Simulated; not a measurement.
How long does CCSD(T) take for Ge2O2?

Ge2O2 has 4 atoms, and is taken here with a charge of +1 and with spin multiplicity 2. A run at the CCSD(T)/def2-SVP level (92 basis functions) took 12 s, on 4 threads of an Arm Neoverse V2, building on an earlier run. Every run below took under a minute.

Neighbour distances: Ge–O 1.90 Å. Single points, run with an electronic-structure code. Settings: unrestricted. Each run used 4 threads of an Arm Neoverse V2.

Method        Basis                       Energy (hartree)  Correlation energy (hartree)  Wall time  Notes
BLYP-D4       def2-TZVP (158 functions)   −4304.40641       –                             2.0 s      no search from other starts; started from an earlier run
PBE-D4        def2-TZVP (158 functions)   −4303.50040       –                             1.9 s      no search from other starts; started from an earlier run
r²SCAN-D4     def2-TZVP (158 functions)   −4304.16979       –                             4.7 s      no search from other starts; started from an earlier run
HF            def2-TZVP (158 functions)   −4300.29041       –                             6.0 s      no search from other starts; started from an earlier run
B3LYP-D3(BJ)  def2-TZVPP (158 functions)  −4304.36119       –                             24 s       also forces
LC-ωPBE       def2-TZVP (158 functions)   −4303.58493       –                             3.8 s      no search from other starts; started from an earlier run
ωB97M-V       def2-TZVP (158 functions)   −4304.00455       –                             13 s       no search from other starts; started from an earlier run
B2PLYP        def2-TZVP (158 functions)   −4303.44180       –                             4.5 s      20 frozen orbitals; no search from other starts; started from an earlier run
MP2           def2-TZVP (158 functions)   −4301.16196       −0.87150                      5.0 s      20 frozen orbitals; no search from other starts; started from an earlier run
RPA@PBE       def2-TZVP (158 functions)   −4301.53792       −1.34009                      3.0 s      20 frozen orbitals; no search from other starts; started from an earlier run
CCSD(T)       def2-SVP (92 functions)     −4300.34079       −0.77707                      12 s       20 frozen orbitals; no search from other starts; started from an earlier run

No ratio to PBE-D4/def2-TZVP is drawn for the higher levels, because of different settings or a start from an earlier run.

The CCSD(T)/def2-SVP run was launched with:
    dft run in.yaml --threads 4 --pin off --events-out ev --progress --plain --max-ram 3916MiB

Times are wall-clock times, each measured once on a host shared with other jobs, which makes it rough. The times of the program are those of a development build of December 2026. Unless noted, its times include a search for a lower state from other starts. Results belong to these settings; their convergence is not shown here.
